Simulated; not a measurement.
CdZnS2 at 2 levels of theory: results, times and hardware

The system is a periodic cell of composition CdZnS2. A run at the HSE06 level (64 atoms, 1×1×1 k mesh) took 23 s, on one NVIDIA GB200 GPU and 8 threads of an Arm Neoverse V2. Every run below took under a minute.

Cell: 64 atoms, space group P1, edges of 11.172 Å, angles of 90°, 21.79 Å³ per atom. Single point with forces, populations and analysis of states, computed with an electronic-structure code. Settings: plane waves to 420 eV with PAW; a 1×1×1 k mesh; no spin polarisation. HSE06 took 23 s on one NVIDIA GB200 GPU and 8 threads of an Arm Neoverse V2. Result: gap 2.67 eV, largest force 0.131 eV/Å.

Starting cell: 64 atoms, space group P1, edges of 11.181 Å, angles of 90°, 21.84 Å³ per atom. Relaxation of the atoms and part of the cell, run with an electronic-structure code. Further output: populations. Settings: plane waves to 420 eV with PAW; a 1×1×1 shifted k mesh; no spin polarisation; symmetry off. PBEsol took 4.8 s on one NVIDIA GB200 GPU and 8 threads of an Arm Neoverse V2. Result: relaxed volume 21.79 Å³/atom, gap 2.39 eV.

The HSE06 run was launched with:
    dft run in.yaml --threads 8 --pin off --max-ram 118750MiB --runs-dir r --events-out ev --progress --plain --backend cuda --devices 0, --max-vram 170GiB

Each time is the wall time of a single run on a host shared with other jobs, which makes it rough. Other jobs may have used the GPU too. The times of the program are those of a development build of December 2026. Gaps are read on the k mesh, which can miss the band edges. Results belong to these settings; their convergence is not shown here.
